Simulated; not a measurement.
# Au2H2 at 9 levels of theory: results, times and hardware

Au2H2 has 4 atoms, and is taken here with a charge of +1 and with spin multiplicity 2. A run at the CCSD(T)/def2-TZVPP level (140 basis functions) needed 2.6 min, on 4 threads of an Arm Neoverse V2, building on an earlier run. Every run below took under five minutes.

Neighbour distances: Au–Au 2.65 Å, Au–H 1.55 Å. Single points, computed with an electronic-structure code. Settings: unrestricted; no search from other starts; core potential; started from an earlier run. Hardware for each run: 4 threads of an Arm Neoverse V2.

| Method | Basis | Energy (hartree) | Correlation energy (hartree) | Wall time | Notes |
| --- | --- | --- | --- | --- | --- |
| BLYP-D4 | def2-TZVP (92 functions) | −272.31831 | – | 1.4 s |  |
| PBE-D4 | def2-TZVP (92 functions) | −272.42689 | – | 1.3 s | also forces |
| r²SCAN-D4 | def2-TZVP (92 functions) | −272.46073 | – | 2.5 s |  |
| HSE06-D4 | def2-TZVP (92 functions) | −272.32598 | – | 1.4 s |  |
| LC-ωPBE | def2-TZVP (92 functions) | −272.36162 | – | 1.5 s |  |
| r²SCANh-D4 | def2-TZVP (92 functions) | −272.40826 | – | 2.7 s |  |
| MP2 | def2-TZVP (92 functions) | −271.28273 | −0.86235 | 0.65 s | no frozen orbitals |
| RPA@PBE | def2-TZVP (92 functions) | −271.50382 | −1.13219 | 1.9 s | no frozen orbitals |
| CCSD(T) | def2-TZVPP (140 functions) | −271.64007 | −1.21571 | 2.6 min | no frozen orbitals |

No ratio to PBE-D4/def2-TZVP is drawn for the higher levels, since the runs differ in settings.

The CCSD(T)/def2-TZVPP run was launched with `dft run in.yaml --threads 4 --pin off --events-out ev --progress --plain --max-ram 3916MiB`.

Times are wall-clock times, each measured once on a shared host, where other jobs can slow it. The times of the program are those of a development build of December 2026. Results belong to these settings; their convergence is not shown here.
